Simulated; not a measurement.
C5H5BN2: results and run times by method

C5H5BN2 (SMILES Bc1ccn(C#C)n1) has 13 atoms, and is taken here as neutral and with spin multiplicity 1. A run at the r²SCAN-D4/def2-SVP level (137 basis functions) needed 7.8 s, on 2 threads of an Intel Xeon at 2.5 GHz (Skylake/Cascade Lake).

Neighbour distances include: N–N 1.33 Å, C–N 1.33 to 1.37 Å, C–C 1.20 to 1.43 Å, B–C 1.53 Å. Single points, run with an electronic-structure code. Hardware for each run: 2 threads of an Intel Xeon at 2.5 GHz (Skylake/Cascade Lake).

Method     Basis                     Energy (hartree)  HOMO–LUMO gap (eV)  Wall time  Notes
r²SCAN-D4  def2-SVP (137 functions)  −327.32640        4.02                7.8 s      no search from other starts
HF         STO-3G (45 functions)     −321.64015        –                   1.8 s

No ratio is drawn from the two times, since the runs differ in settings.

The r²SCAN-D4/def2-SVP run was launched with:
    dft run input.yaml --threads 2 --pin off --max-ram 5220MiB --events-out events.jsonl --progress --plain --runs-dir runs

Times are wall-clock times, each measured once on a shared host, where other jobs can slow it. The program was a development build of December 2026, and later builds may differ in speed. Unless noted, its times include a search for a lower state from other starts. The results hold for the settings shown, and need not be converged.
